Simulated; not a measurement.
How long does CCSD(T) take for CoCl3?

CoCl3 has 4 atoms, and is taken here as neutral and with spin multiplicity 5, which need not be its ground state. A run at the CCSD(T)/def2-TZVP level (156 basis functions) needed 2.5 min, on 4 threads of an Arm Neoverse V2, building on an earlier run. Every run below took under five minutes.

Neighbour distances: Co–Cl 2.11 Å. Single points, run with an electronic-structure code. Settings: unrestricted; no search from other starts. Each one ran with 4 threads of an Arm Neoverse V2.

Method      Basis                      Energy (hartree)  Correlation energy (hartree)  Wall time  Notes
BLYP-D4     def2-TZVP (156 functions)  −2763.63761       –                             2.7 s      started from an earlier run
PBE-D4      def2-TZVP (156 functions)  −2762.76141       –                             2.8 s      started from an earlier run
r²SCAN-D4   def2-TZVP (156 functions)  −2763.45153       –                             8.0 s      started from an earlier run
HF          6-31G (66 functions)       −2759.68236       –                             0.80 s
HSE06-D4    def2-TZVP (156 functions)  −2762.81892       –                             7.5 s      started from an earlier run; also forces
PBE0-D4     def2-TZVP (156 functions)  −2762.84680       –                             7.0 s      started from an earlier run
r²SCANh-D4  def2-TZVP (156 functions)  −2763.41864       –                             11 s       started from an earlier run
PBE-QIDH    def2-TZVP (156 functions)  −2762.39517       –                             8.5 s      20 frozen orbitals; started from an earlier run
RPA@PBE     def2-TZVP (156 functions)  −2761.58766       −1.76359                      4.3 s      20 frozen orbitals; started from an earlier run
CCSD(T)     def2-TZVP (156 functions)  −2761.17055       −1.13723                      2.5 min    20 frozen orbitals; started from an earlier run

No ratio to PBE-D4/def2-TZVP is drawn for the higher levels, because of different settings or a start from an earlier run. The T1 diagnostic reaches 0.051, so coupled cluster is less dependable here than usual.

The CCSD(T)/def2-TZVP run was launched with:
    dft run in.yaml --threads 4 --pin off --events-out ev --progress --plain --max-ram 3916MiB

Times are wall-clock times, each measured once on a shared host, where other jobs can slow it. The program was a development build of December 2026, and later builds may differ in speed. Results belong to these settings; their convergence is not shown here.
